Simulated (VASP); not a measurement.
What HF and PBE0 cost for LiAlO2

The system is a crystal of composition LiAlO2. A run at the PBE0 level (4 atoms, 6×6×6 k mesh) needed 34 min in VASP, with 4 MPI ranks on an Intel Xeon Platinum 8488C (Sapphire Rapids).

Cell: 4 atoms, space group P4/mmm, edges of 2.841, 2.841 and 3.696 Å, angles of 90°, 7.46 Å³ per atom. Single points with forces and stress, computed with VASP 6.6.1. Settings: plane waves to 650 eV with PAW (Al, Li_sv, O); a 6×6×6 k mesh; no spin polarisation.

Method  Gap (eV)  Pressure (GPa)  Wall time  Hardware
HF      12.21     −4.9            14 min     4 MPI ranks, Intel Xeon Platinum 8559C (Emerald Rapids)
PBE0    6.64      −1.1            34 min     4 MPI ranks, Intel Xeon Platinum 8488C (Sapphire Rapids)

No ratio is drawn from the two times, since the runs differ in hardware. The times of HF and PBE0 include a first step with PBE, which took 5.2 s and 5.2 s. A busy host probably lengthened the run of HF.

Each step of the PBE0 run was launched with:
    mpirun -np 4 vasp_std > vasp.out

Times are wall-clock times, each measured once on a shared host, where other jobs can slow it. Gaps are read on the k mesh, which can miss the band edges. Results belong to these settings; their convergence is not shown here.
